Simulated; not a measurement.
# Cu2Al4: results and run times by method

Cu2Al4 has 6 atoms, and is taken here as neutral and with spin multiplicity 1. A run at the CCSD(T)/def2-SVPD level (164 basis functions) finished in 47 s, on 4 threads of an Arm Neoverse V2, building on an earlier run. Every run below took under a minute.

Neighbour distances: Cu–Cu 2.52 Å, Cu–Al 2.47 to 2.70 Å, Al–Al 2.56 to 2.58 Å. Single points, computed with an electronic-structure code. Settings: no search from other starts. Each run used 4 threads of an Arm Neoverse V2.

| Method | Basis | Energy (hartree) | Correlation energy (hartree) | HOMO–LUMO gap (eV) | Wall time | Notes |
| --- | --- | --- | --- | --- | --- | --- |
| PBE-D4 | def2-TZVPD (268 functions) | −4249.85731 | – | 0.10 | 7.5 s | started from an earlier run |
| PBE0-D4 | def2-TZVPD (268 functions) | −4249.89409 | – | 1.35 | 14 s |  |
| CCSD(T) | def2-SVPD (164 functions) | −4245.65678 | −0.97910 | – | 47 s | 38 frozen orbitals; started from an earlier run |

No ratio to PBE-D4/def2-TZVPD is drawn for PBE0-D4/def2-TZVPD or CCSD(T)/def2-SVPD, since the runs differ in settings.

The CCSD(T)/def2-SVPD run was launched with `dft run in.yaml --threads 4 --pin off --events-out ev --progress --plain --max-ram 4787MiB`.

Times are wall-clock times, each measured once on a host shared with other jobs, which makes it rough. The times of the program are those of a development build of December 2026. Results belong to these settings; their convergence is not shown here.
